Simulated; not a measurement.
# Timings for C2H8InSi: HF and r²SCAN

C2H8InSi (SMILES [CH3][In+][CH2][SiH3]) has 12 atoms, and is taken here with a charge of +1 and with spin multiplicity 1. A run at the r²SCAN-D4/def2-SVP level (112 basis functions) needed 1.1 s, on 2 threads of an Intel Xeon 6975P-C (Granite Rapids).

Neighbour distances: In–C 2.30 Å, Si–C 1.93 Å, Si–H 1.46 to 1.47 Å, C–H 1.09 Å. Single points, computed with an electronic-structure code. Each run used 2 threads of an Intel Xeon 6975P-C (Granite Rapids).

| Method | Basis | Energy (hartree) | HOMO–LUMO gap (eV) | Wall time | Notes |
| --- | --- | --- | --- | --- | --- |
| r²SCAN-D4 | def2-SVP (112 functions) | −560.21365 | 4.20 | 1.1 s | no search from other starts; core potential |
| HF | STO-3G (54 functions) | −6047.80668 | – | 0.32 s |  |

No cost ratio is given, since the runs differ in settings.

The r²SCAN-D4/def2-SVP run was launched with `dft run input.yaml --threads 2 --pin off --max-ram 4350MiB --events-out events.jsonl --progress --plain --runs-dir runs`.

Times are wall-clock times, each measured once on a shared host, where other jobs can slow it. The times of the program are those of a development build of December 2026. Unless noted, its times include a search for a lower state from other starts. Results belong to these settings; their convergence is not shown here.
